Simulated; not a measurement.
How long does revPBE0 take for C2H6ClSi?

C2H6ClSi has 10 atoms, and is taken here with a charge of +1 and with spin multiplicity 1. A run at the revPBE0-D3(BJ)-ATM/def2-TZVPP level (230 basis functions) took 0.95 s, on 4 threads of an AMD EPYC 9R45 (Zen 5).

Neighbour distances include: Si–Cl 2.18 Å, Si–C 1.93 Å, C–C 1.34 Å, Si–H 1.43 to 1.55 Å. The geometry need not be a minimum. Single point, run with an electronic-structure code. Settings: def2-TZVPP (230 functions). revPBE0-D3(BJ)-ATM took 0.95 s on 4 threads of an AMD EPYC 9R45 (Zen 5). Result: energy −829.08022 hartree.

Another geometry was used too. Neighbour distances include: Si–Cl 1.98 Å, Si–C 1.81 Å, C–C 1.41 Å, Si–H 1.42 Å. The geometry need not be a minimum. Single point, computed with an electronic-structure code. Settings: 6-31G* (76 functions). RPBE took 0.35 s on 4 threads of an AMD EPYC 9R45 (Zen 5). Result: energy −829.08849 hartree.

The revPBE0-D3(BJ)-ATM/def2-TZVPP run was launched with:
    dft run in.yaml --threads 4 --pin off --events-out ev --progress --plain --max-ram 10444MiB

Times are wall-clock times, each measured once on a host shared with other jobs, which makes it rough. The program was a development build of December 2026, and later builds may differ in speed. Unless noted, its times include a search for a lower state from other starts. The results hold for the settings shown, and need not be converged.
